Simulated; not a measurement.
Timings for Pt5Bi: PBE, RPA@PBE and more

Pt5Bi has 6 atoms, and is taken here with a charge of −1 and with spin multiplicity 1. A run at the RPA@PBE/def2-TZVPD level (271 basis functions) needed 2.7 min, on 4 threads of an Arm Neoverse V1, building on an earlier run. Every run below took under five minutes.

Neighbour distances: Pt–Bi 2.67 to 2.77 Å, Pt–Pt 2.53 to 2.57 Å. Single points, run with an electronic-structure code. Settings: def2-TZVPD (271 functions); no search from other starts; core potential; started from an earlier run. Each one ran with 4 threads of an Arm Neoverse V1.

Method      Energy (hartree)  Correlation energy (hartree)  HOMO–LUMO gap (eV)  Wall time  Notes
PBE-D4      −811.96181        –                             0.17                12 s       also forces
r²SCAN-D4   −812.01851        –                             0.36                22 s
PBE0-D4     −811.58636        –                             2.04                20 s
r²SCANh-D4  −811.83873        –                             1.08                32 s
ωB97M-V     −811.02403        –                             5.83                87 s
B2PLYP      −810.48062        –                             –                   35 s       4 frozen orbitals
MP2         −808.63486        −2.93118                      –                   31 s       4 frozen orbitals
RPA@PBE     −809.10851        −3.60744                      –                   2.7 min    4 frozen orbitals

No ratio to PBE-D4 is drawn for the higher levels, since the runs differ in settings.

The RPA@PBE run was launched with:
    dft run in.yaml --threads 4 --pin off --events-out ev --progress --plain --max-ram 4787MiB

Times are wall-clock times, each measured once on a shared host, where other jobs can slow it. The times of the program are those of a development build of December 2026. The results hold for the settings shown, and need not be converged.
